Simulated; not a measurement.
# In16As16HCl: results and run times by method

The system is a slab of composition In16As16HCl. A run at the r²SCAN+rVV10 level (34 atoms, 2×2×1 k mesh) took 2.1 min, on 8 threads of an Intel Xeon 6975P-C (Granite Rapids). Every run below took under five minutes.

Cell: 34 atoms, edges of 8.567, 12.116 and 21.925 Å, angles of 90°. Single points with forces, run with an electronic-structure code. Settings: a 2×2×1 k mesh; no spin polarisation. Hardware for each run: 8 threads of an Intel Xeon 6975P-C (Granite Rapids).

| Method | Basis | Gap (eV) | Largest force (eV/Å) | Wall time |
| --- | --- | --- | --- | --- |
| RPBE | PAW, 420 eV | 0.49 | 1.381 | 13 s |
| revPBE-D3(BJ) | PAW, 420 eV | 0.48 | 1.172 | 13 s |
| r²SCAN+rVV10 | PAW, 500 eV | 0.63 | 1.373 | 2.1 min |

No ratio to RPBE is drawn for r²SCAN+rVV10, since the runs differ in settings. The forces show that the atoms are well away from equilibrium.

The r²SCAN+rVV10 run was launched with `dft run input.yaml --threads 8 --pin off --max-ram 15360MiB --backend cpu --events-out ev --progress --plain --runs-dir out`.

Times are wall-clock times, each measured once on a shared host, where other jobs can slow it. The times of the program are those of a development build of December 2026. Gaps lie between the cell's highest filled and lowest empty level on the k mesh. Results belong to these settings; their convergence is not shown here.
